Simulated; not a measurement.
# Si8H6: results and run times by method

Si8H6 has 14 atoms, and is taken here as neutral and with spin multiplicity 3, which need not be its ground state. A run at the PBE0-D4/def2-TZVP level (332 basis functions) needed 63 s, on 4 threads of an Arm Neoverse V1. Every run below took under five minutes.

Neighbour distances: Si–Si 2.25 to 2.66 Å, Si–H 1.51 Å. Single points, computed with an electronic-structure code. Settings: def2-TZVP (332 functions); unrestricted; no search from other starts. Each one ran with 4 threads of an Arm Neoverse V1.

| Method | Energy (hartree) | Wall time | Notes |
| --- | --- | --- | --- |
| PBE-D4 | −2318.37608 | 16 s | started from an earlier run |
| r²SCAN-D4 | −2319.31586 | 44 s | started from an earlier run |
| PBE0-D4 | −2318.57597 | 63 s |  |

No ratio to PBE-D4 is drawn for r²SCAN-D4 or PBE0-D4, because of different settings or a start from an earlier run.

The PBE0-D4 run was launched with `dft run in.yaml --threads 4 --pin off --events-out ev --progress --plain --max-ram 8704MiB`.

Times are wall-clock times, each measured once on a host shared with other jobs, which makes it rough. The program was a development build of December 2026, and later builds may differ in speed. The results hold for the settings shown, and need not be converged.
